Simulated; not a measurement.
# What PBE and CCSD(T) cost for C4H6F4

C4H6F4 has 14 atoms, and is taken here with a charge of +1 and with spin multiplicity 2. A run at the CCSD(T)/def2-TZVPP level (332 basis functions) finished in 5.0 min, on one NVIDIA H100 GPU and 2 threads of an AMD EPYC 7R13 (Zen 3). Every run below took under ten minutes.

Neighbour distances: C–F 1.36 to 1.38 Å, C–C 1.51 to 1.52 Å, C–H 1.09 Å. Single points, run with an electronic-structure code. Settings: unrestricted. Each one ran with one NVIDIA H100 GPU and 2 threads of an AMD EPYC 7R13 (Zen 3).

| Method | Basis | Energy (hartree) | Correlation energy (hartree) | Wall time | Notes |
| --- | --- | --- | --- | --- | --- |
| PBE-D4 | def2-TZVPP (332 functions) | −554.66972 | – | 26 s |  |
| r²SCAN-D4 | def2-TZVPP (332 functions) | −554.98184 | – | 23 s |  |
| B3LYP-D4 | def2-TZVPP (332 functions) | −555.23457 | – | 22 s |  |
| PBE0-D4 | def2-TZVPP (332 functions) | −554.65656 | – | 20 s |  |
| ωB97M-V | def2-TZVPP (332 functions) | −555.03426 | – | 31 s |  |
| B2PLYP | def2-TZVPP (332 functions) | −554.85200 | – | 27 s | 8 frozen orbitals |
| MP2 | def2-QZVPP (636 functions) | −554.27192 | −1.74366 | 66 s | 8 frozen orbitals |
| CCSD(T) | def2-TZVPP (332 functions) | −554.24503 | −1.74064 | 5.0 min | 8 frozen orbitals |

No ratio to PBE-D4/def2-TZVPP is drawn for the higher levels, because of different settings or searches for a lower state. The T1 diagnostic reaches 0.086, so coupled cluster is less dependable here than usual.

The CCSD(T)/def2-TZVPP run was launched with `dft run in.yaml --threads 2 --pin off --events-out ev --progress --plain --max-ram 32768MiB --backend cuda --devices 0, --max-vram 18GiB`.

Times are wall-clock times, each measured once on a host shared with other jobs, which makes it rough. Other jobs may have used the GPU too. The program was a development build of December 2026, and later builds may differ in speed. Unless noted, its times include a search for a lower state from other starts. The results hold for the settings shown, and need not be converged.
